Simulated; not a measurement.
# What PBE and HSE06 cost for Al48N47Se

The system is a supercell of composition Al48N47Se with a charge of +1 per cell. A run at the HSE06 level (96 atoms, 1×1×1 shifted k mesh) took 2.2 min, on 8 threads of an Intel Xeon Platinum 8259CL (Cascade Lake), building on an earlier run. Every run below took under five minutes.

Cell: 96 atoms, edges of 10.842, 10.842 and 10.035 Å, angles of 90°, 90° and 120°, 10.64 Å³ per atom. Single points with forces, computed with an electronic-structure code. Settings: no spin polarisation. Each one ran with 8 threads of an Intel Xeon Platinum 8259CL (Cascade Lake).

| Method | Basis | k mesh | Gap (eV) | Largest force (eV/Å) | Wall time | Notes |
| --- | --- | --- | --- | --- | --- | --- |
| PBE | PAW (an earlier set), 420 eV | 2×2×2 shifted | 4.61 | 0.013 | 26 s | started from an earlier run; also populations and analysis of states |
| r²SCAN | PAW (an earlier set), 500 eV | 1×1×1 shifted | 5.61 | 0.098 | 15 s |  |
| HSE06 | PAW (an earlier set), 420 eV | 1×1×1 shifted | 6.30 | 0.092 | 2.2 min | started from an earlier run; also populations and analysis of states |

No ratio to PBE is drawn for r²SCAN or HSE06, since the runs differ in settings.

The HSE06 run was launched with `dft run input.yaml --threads 8 --pin off --max-ram 19783MiB --backend cpu --events-out ev --progress --plain --runs-dir out`.

Each time is the wall time of a single run on a shared host, where other jobs can slow it. The program was a development build of December 2026, and later builds may differ in speed. Gaps lie between the cell's highest filled and lowest empty level on the k mesh. The results hold for the settings shown, and need not be converged.
